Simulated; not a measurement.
# The cost of calculations on CH4F2Si

CH4F2Si has 8 atoms, and is taken here as neutral and with spin multiplicity 1. A run at the CCSD(T)/def2-TZVPP level (191 basis functions) took 2.1 min, on 2 threads of an Arm Neoverse N1. Every run below took under five minutes.

Neighbour distances include: Si–F 1.59 Å, Si–C 1.71 Å, C–F 1.35 Å, Si–H 1.47 Å. No bond of normal length joins CH2F2Si and H2, which come within 2.87 Å. Single points, computed with an electronic-structure code. Settings: def2-TZVPP (191 functions). Each one ran with 2 threads of an Arm Neoverse N1.

| Method | Energy (hartree) | Correlation energy (hartree) | HOMO–LUMO gap (eV) | Wall time | Notes |
| --- | --- | --- | --- | --- | --- |
| PBE-D4 | −529.36200 | – | – | 3.1 s |  |
| r²SCAN-D4 | −529.61820 | – | – | 6.5 s |  |
| B3LYP-D4 | −529.78755 | – | – | 4.4 s |  |
| PBE0-D4 | −529.38739 | – | 5.44 | 4.4 s |  |
| ωB97M-V | −529.65398 | – | – | 14 s |  |
| CCSD(T) | −528.91855 | −0.86012 | – | 2.1 min | 8 frozen orbitals |

On like hardware and at like settings, r²SCAN-D4 took about 2.1 times as long as PBE-D4, ωB97M-V about 4.3 times and CCSD(T) about 40 times.

The CCSD(T) run was launched with `dft run in.yaml --threads 2 --pin off --events-out ev --progress --plain --max-ram 4352MiB`.

Times are wall-clock times, each measured once on a shared host, where other jobs can slow it. The program was a development build of December 2026, and later builds may differ in speed. Unless noted, its times include a search for a lower state from other starts. The results hold for the settings shown, and need not be converged.
